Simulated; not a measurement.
# RaGaGeH: results and run times by method

The system is a crystal of composition RaGaGeH. A run at the r²SCAN level (4 atoms, 10×10×6 k mesh) took 37 s, on 2 threads of an Arm Neoverse V2. Every run below took under a minute.

Cell: 4 atoms, space group P3m1, edges of 4.429, 4.429 and 5.455 Å, angles of 90°, 90° and 120°, 23.17 Å³ per atom. Single points with forces, stress and populations, run with an electronic-structure code. Settings: plane waves to 600 eV with PAW; a 10×10×6 k mesh; no spin polarisation. Each one ran with 2 threads of an Arm Neoverse V2.
- LDA: 20 s; no gap, pressure −3.7 GPa, largest force 0.077 eV/Å
- PBEsol: 21 s; no gap, pressure −2.4 GPa, largest force 0.031 eV/Å
- r²SCAN (also fields on a grid): 37 s; gap 0.16 eV, pressure −1.0 GPa, largest force 0.162 eV/Å

No ratio to LDA is drawn for r²SCAN, since the runs differ in settings. r²SCAN gives a gap of 0.16 eV where LDA gives none.

The r²SCAN run was launched with `dft run input.yaml --threads 2 --pin off --max-ram 3072MiB --backend cpu --events-out ev --progress --plain --runs-dir out`.

Times are wall-clock times, each measured once on a shared host, where other jobs can slow it. The times of the program are those of a development build of December 2026. Gaps are read on the k mesh, which can miss the band edges. The results hold for the settings shown, and need not be converged.
